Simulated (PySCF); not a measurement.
C6H10F at 2 levels of theory: results, times and hardware

C6H10F (SMILES CC=C(F)[CH-]CC) has 17 atoms, and is taken here with a charge of −1 and with spin multiplicity 1. An NMR calculation at the PBE0/pcSseg-1 level (169 basis functions) finished in 34 s in PySCF, on 1 thread of an Intel Xeon at 2.7 GHz.

Neighbour distances: C–F 1.41 Å, C–C 1.37 to 1.54 Å, C–H 1.08 to 1.11 Å. NMR calculation, computed with PySCF 2.14.0 (with in-house routines). Settings: pcSseg-1 (169 functions); density fitting. PBE0 took 34 s on 1 thread of an Intel Xeon at 2.7 GHz. Result: mean C shielding 130.8 ppm, mean H shielding 30.26 ppm, HOMO–LUMO gap 4.24 eV.

The geometry is the same as above. Single point, run with PySCF 2.14.0 (with in-house routines). Settings: ma-def2-SVP (176 functions); density fitting. ωB97X-D3(BJ) took 25 s on 1 thread of an Intel Xeon at 2.7 GHz. Result: energy −334.36716 hartree, HOMO–LUMO gap 5.92 eV.

Times are wall-clock times, each measured once on a host shared with other jobs, which makes it rough. The results hold for the settings shown, and need not be converged.
